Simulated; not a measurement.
# The cost of calculations on Al2NH5

Al2NH5 (SMILES [NH2][AlH][AlH2]) has 8 atoms, and is taken here as neutral and with spin multiplicity 1. A run at the CCSD(T)/def2-TZVPP level (185 basis functions) finished in 24 s, on 2 threads of an Arm Neoverse V1. Every run below took under a minute.

Neighbour distances: Al–Al 2.60 Å, Al–N 1.77 Å, Al–H 1.59 to 1.60 Å, N–H 1.01 Å. Single points, computed with an electronic-structure code. Hardware for each run: 2 threads of an Arm Neoverse V1.

| Method | Basis | Energy (hartree) | Correlation energy (hartree) | HOMO–LUMO gap (eV) | Dipole (D) | Wall time | Notes |
| --- | --- | --- | --- | --- | --- | --- | --- |
| BLYP-D4 | def2-TZVPP (185 functions) | −542.65397 | – | 2.70 | – | 1.9 s |  |
| revPBE-D4 | def2-TZVPP (185 functions) | −542.54913 | – | 2.73 | – | 1.9 s |  |
| B97M-V | def2-TZVPP (185 functions) | −542.54247 | – | 2.90 | – | 8.5 s |  |
| r²SCAN-D4 | def2-TZVPP (185 functions) | −542.57113 | – | 3.07 | 1.51 | 4.2 s | also forces |
| HSE06-D4 | def2-TZVPP (185 functions) | −542.34999 | – | 3.66 | – | 2.9 s |  |
| PBE0-D4 | def2-TZVPP (185 functions) | −542.36585 | – | 4.42 | – | 2.5 s |  |
| r²SCAN0-D4 | def2-TZVPP (185 functions) | −542.55515 | – | 4.65 | – | 4.3 s |  |
| PBE-QIDH | def2-TZVPP (185 functions) | −542.17698 | – | – | – | 4.3 s | 11 frozen orbitals |
| MP2 | def2-QZVPP (347 functions) | −541.66840 | −0.40336 | – | – | 13 s | 11 frozen orbitals |
| RPA@PBE | def2-TZVPP (185 functions) | −541.90277 | −0.69494 | – | – | 5.5 s | 11 frozen orbitals |
| CCSD(T) | def2-TZVPP (185 functions) | −541.67786 | −0.43013 | – | – | 24 s | 11 frozen orbitals |

At the same numerical settings on the same kind of machine, PBE-QIDH/def2-TZVPP took about 2.3 times as long as BLYP-D4/def2-TZVPP, RPA@PBE/def2-TZVPP about 2.9 times and CCSD(T)/def2-TZVPP about 13 times. No ratio to BLYP-D4/def2-TZVPP is drawn for r²SCAN-D4/def2-TZVPP or MP2/def2-QZVPP, since the runs differ in settings.

The CCSD(T)/def2-TZVPP run was launched with `dft run in.yaml --threads 2 --pin off --events-out ev --progress --plain --max-ram 4352MiB`.

Times are wall-clock times, each measured once on a host shared with other jobs, which makes it rough. The program was a development build of December 2026, and later builds may differ in speed. Unless noted, its times include a search for a lower state from other starts. Results belong to these settings; their convergence is not shown here.
